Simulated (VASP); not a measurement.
# The cost of calculations on La3Ag

The system is a crystal of composition La3Ag. A run at the r²SCAN level (4 atoms, 9×9×9 k mesh) needed 7.5 min in VASP, with 1 MPI rank on an Intel Xeon.

Cell: 4 atoms, space group Pm-3m, edges of 5.020 Å, angles of 90°, 31.62 Å³ per atom. Single points, computed with VASP 6.6.1. Settings: no spin polarisation.
- LDA (plane waves to 520 eV with PAW (Ag, La); 4×4×4 mesh; also fields on a grid): 1.7 min with 1 MPI rank on an Intel Xeon Platinum 8259CL (Cascade Lake); no gap, pressure −4.4 GPa
- PBEsol (plane waves to 500 eV with PAW (Ag, La); 5×5×5 mesh): 43 s with 1 MPI rank on an Intel Xeon; no gap, pressure −2.8 GPa
- r²SCAN (plane waves to 550 eV with PAW (Ag, La); 9×9×9 mesh): 7.5 min with 1 MPI rank on an Intel Xeon; no gap, pressure −0.4 GPa

No ratio to LDA is drawn for r²SCAN, since the runs differ in hardware and settings. The time of r²SCAN includes a first step with PBE, which took 2.2 min.

Each step of the r²SCAN run was launched with `mpirun -np 1 vasp_std > vasp.out`.

Each time is the wall time of a single run on a shared host, where other jobs can slow it. The results hold for the settings shown, and need not be converged.
